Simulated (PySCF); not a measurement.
The cost of calculations on C2H3BN2

C2H3BN2 (SMILES C#[N+][BH2-]C#N) has 8 atoms, and is taken here as neutral and with spin multiplicity 1. An NMR calculation at the B3LYP/pcSseg-2 level (222 basis functions) needed 16 s in PySCF, on 1 thread of an Arm Neoverse V1. Every run below took under a minute.

Neighbour distances include: C–N 1.15 to 1.16 Å, B–N 1.54 Å, B–C 1.57 Å, C–H 1.08 Å. NMR calculations, run with PySCF 2.14.0 (with in-house routines). Settings: pcSseg-2 (222 functions); density fitting. Each one ran with 1 thread of an Arm Neoverse V1.

Method   Mean C shielding (ppm)  Mean H shielding (ppm)  HOMO–LUMO gap (eV)  Wall time
KT2      72.5                    27.68                   4.06                23 s
PBE      62.0                    27.82                   4.01                23 s
B3LYP    59.6                    28.18                   5.75                16 s
LC-ωPBE  59.7                    28.30                   11.31               27 s
PBE0     62.2                    28.02                   6.25                15 s

At the same numerical settings on the same kind of machine, PBE0 took about 0.64 times as long as PBE. A ratio under one can come from fewer iterations or a quieter host.

Each time is the wall time of a single run on a host shared with other jobs, which makes it rough. The results hold for the settings shown, and need not be converged.
